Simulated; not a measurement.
K27Nb27O80 at 2 levels of theory: results, times and hardware

The system is a supercell of composition K27Nb27O80. A run at the HSE06 level (134 atoms, 1×1×1 shifted k mesh) needed 2.8 min, on one NVIDIA H100 GPU and 4 threads of an AMD EPYC 7R13 (Zen 3). Every run below took under five minutes.

Cell: 134 atoms, edges of 11.959 Å, angles of 90°, 12.77 Å³ per atom. Single point with forces, populations and analysis of states, computed with an electronic-structure code. Settings: plane waves to 420 eV with PAW; a 1×1×1 shifted k mesh; no spin polarisation; symmetry off. HSE06 took 2.8 min on one NVIDIA H100 GPU and 4 threads of an AMD EPYC 7R13 (Zen 3). Result: gap 0.26 eV, largest force 0.441 eV/Å.

At one k point in this cell, the results of HSE06 may be off.

Starting cell: 134 atoms, edges of 11.959 Å, angles of 90°, 12.77 Å³ per atom. Its atoms' positions may differ from those above. Relaxation of the atoms, run with an electronic-structure code. Further output: populations. Settings: plane waves to 420 eV with PAW; a 1×1×1 shifted k mesh; no spin polarisation; symmetry off. PBEsol took 35 s on one NVIDIA H100 GPU and 4 threads of an AMD EPYC 7R13 (Zen 3). Result: gap 0.11 eV.

The HSE06 run was launched with:
    dft run in.yaml --threads 4 --pin off --max-ram 42750MiB --runs-dir r --events-out ev --progress --plain --backend cuda --devices 0, --max-vram 37GiB

Each time is the wall time of a single run on a shared host, where other jobs can slow it. Other jobs may have used the GPU too. The times of the program are those of a development build of December 2026. Gaps lie between the cell's highest filled and lowest empty level on the k mesh. Results belong to these settings; their convergence is not shown here.
